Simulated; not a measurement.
SiN2H6O at 4 levels of theory: results, times and hardware

SiN2H6O has 10 atoms, and is taken here with a charge of −1 and with spin multiplicity 2. A run at the MP2/def2-SVP level (90 basis functions) needed 1.7 s, on 1 thread of an Arm Neoverse V2.

Neighbour distances include: Si–O 1.76 Å, Si–N 1.81 Å, Si–H 1.55 Å, O–H 0.97 Å. Single points, computed with an electronic-structure code. Settings: def2-SVP (90 functions); unrestricted. Hardware for each run: 1 thread of an Arm Neoverse V2.

Method  Energy (hartree)  Correlation energy (hartree)  Wall time  Notes
PBE     −477.24802        –                             3.9 s
HF      −475.94333        –                             1.5 s
B3LYP   −477.63370        –                             4.8 s
MP2     −476.59095        −0.64763                      1.7 s      8 frozen orbitals

No ratio to PBE is drawn for B3LYP or MP2, because of searches for a lower state.

The MP2 run was launched with:
    dft run run.yaml --threads 1 --pin off --max-ram 3480MiB --events-out events.jsonl --progress --plain --runs-dir runs

Times are wall-clock times, each measured once on a host shared with other jobs, which makes it rough. The times of the program are those of a development build of December 2026. Unless noted, its times include a search for a lower state from other starts. The results hold for the settings shown, and need not be converged.
